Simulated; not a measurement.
# CClFI2: results and run times by method

CClFI2 (SMILES FC(Cl)(I)I) has 5 atoms, and is taken here as neutral and with spin multiplicity 1. A run at the CCSD(T)/def2-TZVPP level (204 basis functions) needed 2.5 min, on 4 threads of an Arm Neoverse V2. Every run below took under five minutes.

Neighbour distances: C–I 2.16 Å, C–Cl 1.75 Å, C–F 1.34 Å. Single points, run with an electronic-structure code. Settings: core potential. Hardware for each run: 4 threads of an Arm Neoverse V2.

| Method | Basis | Energy (hartree) | Correlation energy (hartree) | HOMO–LUMO gap (eV) | Dipole (D) | Wall time | Notes |
| --- | --- | --- | --- | --- | --- | --- | --- |
| BLYP-D4 | def2-TZVPP (204 functions) | −1193.50069 | – | 2.81 | – | 1.4 s |  |
| revPBE-D4 | def2-TZVPP (204 functions) | −1193.58976 | – | 2.90 | – | 1.6 s |  |
| B97M-V | def2-TZVPP (204 functions) | −1193.42579 | – | 3.35 | – | 6.0 s |  |
| r²SCAN-D4 | def2-TZVPP (204 functions) | −1193.75579 | – | 3.21 | 0.51 | 3.6 s | also forces |
| HSE06-D4 | def2-TZVPP (204 functions) | −1193.33918 | – | 4.08 | – | 2.8 s |  |
| PBE0-D4 | def2-TZVPP (204 functions) | −1193.35571 | – | 4.85 | – | 2.4 s |  |
| r²SCAN0-D4 | def2-TZVPP (204 functions) | −1193.67760 | – | 5.05 | – | 4.3 s |  |
| B2PLYP | def2-TZVPP (204 functions) | −1193.06256 | – | – | – | 4.4 s | 15 frozen orbitals |
| MP2 | def2-QZVPP (348 functions) | −1192.17218 | −2.00100 | – | – | 11 s | 15 frozen orbitals |
| RPA@PBE | def2-TZVPP (204 functions) | −1192.24001 | −2.15330 | – | – | 4.3 s | 15 frozen orbitals |
| CCSD(T) | def2-TZVPP (204 functions) | −1191.75177 | −1.60189 | – | – | 2.5 min | 15 frozen orbitals |

With matching settings and hardware, B2PLYP/def2-TZVPP took about 3.1 times as long as BLYP-D4/def2-TZVPP, RPA@PBE/def2-TZVPP about 3.1 times and CCSD(T)/def2-TZVPP about 110 times. No ratio to BLYP-D4/def2-TZVPP is drawn for r²SCAN-D4/def2-TZVPP or MP2/def2-QZVPP, since the runs differ in settings.

The CCSD(T)/def2-TZVPP run was launched with `dft run in.yaml --threads 4 --pin off --events-out ev --progress --plain --max-ram 10444MiB`.

Each time is the wall time of a single run on a host shared with other jobs, which makes it rough. The program was a development build of December 2026, and later builds may differ in speed. Unless noted, its times include a search for a lower state from other starts. The results hold for the settings shown, and need not be converged.
